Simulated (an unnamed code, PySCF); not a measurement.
What r²SCAN cost for C3H7N3Si

C3H7N3Si (SMILES Cc1cnn([SiH3])n1) has 14 atoms, and is taken here as neutral and with spin multiplicity 1. A TDDFT calculation at the CAM-B3LYP/def2-SVPD level (200 basis functions) finished in PySCF.

Neighbour distances include: Si–N 1.76 Å, N–N 1.32 to 1.33 Å, C–N 1.32 Å, C–C 1.41 to 1.48 Å. Single points, run with the unnamed code. Each run used 4 threads of an Arm Neoverse V1.

Method     Basis                     Energy (hartree)  Wall time  Notes
r²SCAN-D4  def2-SVP (137 functions)  −571.77632        1.9 s      no search from other starts
HF         STO-3G (46 functions)     −563.12103        0.18 s

No ratio is drawn from the two times, since the runs differ in settings.

Another geometry was used too. Neighbour distances include: Si–N 1.82 Å, N–N 1.27 to 1.35 Å, C–N 1.30 to 1.35 Å, C–C 1.39 to 1.49 Å. TDDFT calculation with polarisability, computed with PySCF 2.14.0 (with in-house routines). Settings: def2-SVPD (200 functions); density fitting; CAM-B3LYP (5 singlets and 2 triplets). Result: lowest singlet excitation 6.00 eV, HOMO–LUMO gap 9.11 eV.

The r²SCAN-D4/def2-SVP run was launched with:
    dft run input.yaml --threads 4 --pin off --max-ram 7830MiB --events-out events.jsonl --progress --plain --runs-dir runs

Times are wall-clock times, each measured once on a host shared with other jobs, which makes it rough. The unnamed code was a development build of December 2026, and later builds may differ in speed. Unless noted, its times include a search for a lower state from other starts. Results belong to these settings; their convergence is not shown here.
